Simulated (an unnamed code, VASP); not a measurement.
# RhSi2 at 2 levels of theory: results, times and hardware

The system is a crystal of composition RhSi2. A run at the r²SCAN level (3 atoms, 6×6×6 k mesh) finished in 31 s in VASP, with 1 MPI rank on an Intel Xeon 6975P-C (Granite Rapids).

Starting cell: 3 atoms, space group Fm-3m, edges of 3.904 Å, angles of 60°, 14.03 Å³ per atom. Relaxation of cell and atoms, computed with the unnamed code. Settings: plane waves to 420 eV with PAW; a 6×6×6 k mesh; no spin polarisation. PBE result: relaxed volume 15.32 Å³/atom, no gap.

Another cell: 3 atoms, space group Fm-3m, edges of 3.915 Å, angles of 60°, 14.14 Å³ per atom. Single point, computed with VASP 6.6.1. Settings: plane waves to 520 eV with PAW (Rh_pv, Si); a 6×6×6 k mesh; no spin polarisation. r²SCAN took 31 s with 1 MPI rank on an Intel Xeon 6975P-C (Granite Rapids). Result: no gap, pressure 11.4 GPa.

The time of r²SCAN includes a first step with PBE, which took 8.3 s.

Each step of the r²SCAN run was launched with `mpirun -np 1 vasp_std > vasp.out`.

Each time is the wall time of a single run on a host shared with other jobs, which makes it rough. The results hold for the settings shown, and need not be converged.
